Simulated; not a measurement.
Timings for Ta7GeO20: PBEsol, HSE06 and more

The system is a supercell of composition Ta7GeO20 with a charge of +1 per cell. A run at the HSE06 level (28 atoms, 1×1×1 shifted k mesh) took 41 s, on 8 threads of an AMD EPYC 9R45 (Zen 5), building on an earlier run. Every run below took under a minute.

Cell: 28 atoms, edges of 12.505, 6.727 and 13.272 Å, angles of 68.6°, 30.1° and 81.3°, 17.42 Å³ per atom. Single points with forces, computed with an electronic-structure code. Settings: a 1×1×1 shifted k mesh; spin-polarised; total moment held. Each one ran with 8 threads of an AMD EPYC 9R45 (Zen 5).

Method  Basis                         Gap (eV)  Largest force (eV/Å)  Net moment (μB)  Wall time  Notes
PBEsol  PAW (an earlier set), 550 eV  0.34      0.019                 2.00             4.2 s
r²SCAN  PAW (an earlier set), 500 eV  0.47      0.407                 2.00             6.9 s
HSE06   PAW (an earlier set), 420 eV  1.01      1.383                 2.00             41 s       started from an earlier run; also populations, field gradients and analysis of states

No ratio to PBEsol is drawn for r²SCAN or HSE06, since the runs differ in settings. At one k point in this cell, the results of HSE06 may be off.

The HSE06 run was launched with:
    dft run input.yaml --threads 8 --pin off --max-ram 19783MiB --backend cpu --events-out ev --progress --plain --runs-dir out

Times are wall-clock times, each measured once on a shared host, where other jobs can slow it. The program was a development build of December 2026, and later builds may differ in speed. With spin, its times can include a search for a lower state. Gaps lie between the cell's highest filled and lowest empty level on the k mesh. The 1×1×1 mesh is coarse, and a denser one would cost more. Results belong to these settings; their convergence is not shown here.
